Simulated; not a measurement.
# EuPdIn2: results and run times by method

The system is a periodic cell of composition EuPdIn2. A run at the r²SCAN level (24 atoms, 3×3×3 k mesh) needed 60 s, on 8 threads of an Intel Xeon 6975P-C (Granite Rapids). Every run below took under five minutes.

Cell: 24 atoms, space group Cmcm, edges of 7.933, 8.677 and 8.677 Å, angles of 104.3°, 90° and 90°, 24.12 Å³ per atom. Single point with forces, stress, populations and fields on a grid, computed with an electronic-structure code. Settings: plane waves to 420 eV with PAW; a 3×3×3 k mesh; spin-polarised. PBE took 80 s on 8 threads of an Arm Neoverse V2. Result: no gap, pressure 0.0 GPa, largest force 0.014 eV/Å, net moment 41.57 μB.

Another cell: 24 atoms, space group Cmcm, edges of 7.836, 8.636 and 8.636 Å, angles of 104.4°, 90° and 90°, 23.59 Å³ per atom. Single point with forces, stress and populations, computed with an electronic-structure code. Settings: plane waves to 500 eV with PAW; a 3×3×3 k mesh; spin-polarised. r²SCAN took 60 s on 8 threads of an Intel Xeon 6975P-C (Granite Rapids). Result: no gap, pressure 0.0 GPa, largest force 0.020 eV/Å, net moment 42.05 μB.

The r²SCAN run was launched with `dft run input.yaml --threads 8 --pin off --max-ram 14336MiB --backend cpu --events-out ev --progress --plain --runs-dir out`.

Times are wall-clock times, each measured once on a shared host, where other jobs can slow it. The program was a development build of December 2026, and later builds may differ in speed. Some runs may not have reached the lowest state. Results belong to these settings; their convergence is not shown here.
